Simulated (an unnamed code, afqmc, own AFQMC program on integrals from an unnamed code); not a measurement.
# What PBE and CCSDT(Q) cost for CH3Se

CH3Se has 5 atoms, and is taken here as neutral and with spin multiplicity 2. A run at the CCSDT(Q)/def2-TZVP level (97 basis functions) finished in 25 s in the unnamed code, on one NVIDIA H100 GPU and 1 thread of an AMD EPYC 7R13 (Zen 3).

Neighbour distances: C–Se 1.85 Å, Se–H 1.47 Å, C–H 1.09 Å. Single points, run with the unnamed code. Settings: unrestricted.

| Method | Basis | Energy (hartree) | Correlation energy (hartree) | Wall time | Hardware | Notes |
| --- | --- | --- | --- | --- | --- | --- |
| PBE | def2-TZVP (97 functions) | −2440.99334 | – | 1.8 s | 1 thread, AMD EPYC 7R13 (Zen 3) |  |
| r²SCAN | def2-TZVP (97 functions) | −2441.37661 | – | 4.0 s | 1 thread, AMD EPYC 7R13 (Zen 3) |  |
| B3LYP | def2-TZVP (97 functions) | −2441.45163 | – | 2.2 s | 1 thread, AMD EPYC 7R13 (Zen 3) |  |
| PBE0 | def2-TZVP (97 functions) | −2441.07675 | – | 2.1 s | 1 thread, AMD EPYC 7R13 (Zen 3) |  |
| ωB97M-V | def2-TZVP (97 functions) | −2441.24484 | – | 7.5 s | 1 thread, AMD EPYC 7R13 (Zen 3) |  |
| B2PLYP | def2-TZVP (97 functions) | −2440.95194 | – | 3.0 s | 1 thread, AMD EPYC 7R13 (Zen 3) | 15 frozen orbitals |
| CCSD(T) | def2-TZVPP (121 functions) | −2439.77499 | −0.35447 | 2.8 s | 1 × NVIDIA H100 + 1 thread, AMD EPYC 7R13 (Zen 3) | 15 frozen orbitals |
| CCSD(T) | def2-QZVPP (236 functions) | −2439.84648 | −0.37642 | 5.5 s | 1 × NVIDIA H100 + 1 thread, AMD EPYC 7R13 (Zen 3) | 15 frozen orbitals |
| CCSDT(Q) | def2-TZVP (97 functions) | −2439.76742 | −0.34810 | 25 s | 1 × NVIDIA H100 + 1 thread, AMD EPYC 7R13 (Zen 3) | 15 frozen orbitals |

No ratio to PBE/def2-TZVP is drawn for the higher levels, because of different hardware or settings or searches for a lower state.

The geometry is the same as above. Single point, run with afqmc (an in-house AFQMC program). Settings: def2-TZVP (97 functions); unrestricted; 13 correlated electrons; integrals made beforehand. AFQMC/CISD (phaseless, with the CISD trial state; statistical error 0.22 millihartree) result: energy −2439.76713 hartree.

Neighbour distances at the start: C–Se 1.96 Å, Se–H 1.45 Å, C–H 1.09 Å. Geometry optimisation, run with the unnamed code. Settings: def2-SVP (61 functions); unrestricted. PBE0 took 11 s on one NVIDIA H100 GPU and 1 thread of an AMD EPYC 7R13 (Zen 3). Result: energy −2440.73797 hartree, dipole 0.74 D.

The CCSDT(Q)/def2-TZVP run was launched with `dft run in.yaml --threads 1 --pin off --events-out ev --progress --plain --max-ram 16896MiB --backend cuda --devices 0, --max-vram 18GiB`.

Each time is the wall time of a single run on a shared host, where other jobs can slow it. Other jobs may have used the GPU too. The unnamed code was a development build of December 2026, and later builds may differ in speed. Unless noted, its times include a search for a lower state from other starts. Results belong to these settings; their convergence is not shown here.
